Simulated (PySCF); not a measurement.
# C3H8O2Si: results and run times by method

C3H8O2Si (SMILES C1CO[SiH2]OC1) has 14 atoms, and is taken here as neutral and with spin multiplicity 1. An NMR calculation at the PBE0/pcSseg-1 level (149 basis functions) took 14 s in PySCF, on 1 thread of an AMD EPYC 9R14 (Zen 4).

Neighbour distances include: Si–O 1.63 Å, C–O 1.40 Å, C–C 1.53 Å, Si–H 1.45 to 1.46 Å. NMR calculations with field gradients, run with PySCF 2.14.0 (with in-house routines). Settings: pcSseg-1 (149 functions); density fitting. Hardware for each run: 1 thread of an AMD EPYC 9R14 (Zen 4).

| Method | Mean C shielding (ppm) | Mean H shielding (ppm) | HOMO–LUMO gap (eV) | Wall time | Notes |
| --- | --- | --- | --- | --- | --- |
| KT3 | 126.6 | 27.80 | 6.57 | 17 s |  |
| OPBE | 131.1 | 27.67 | 6.63 | 21 s | also fields on a grid |
| PBE0 | 130.0 | 27.83 | 8.82 | 14 s | also fields on a grid |

No ratio to KT3 is drawn for PBE0, since the runs differ in settings.

Each time is the wall time of a single run on a shared host, where other jobs can slow it. Results belong to these settings; their convergence is not shown here.
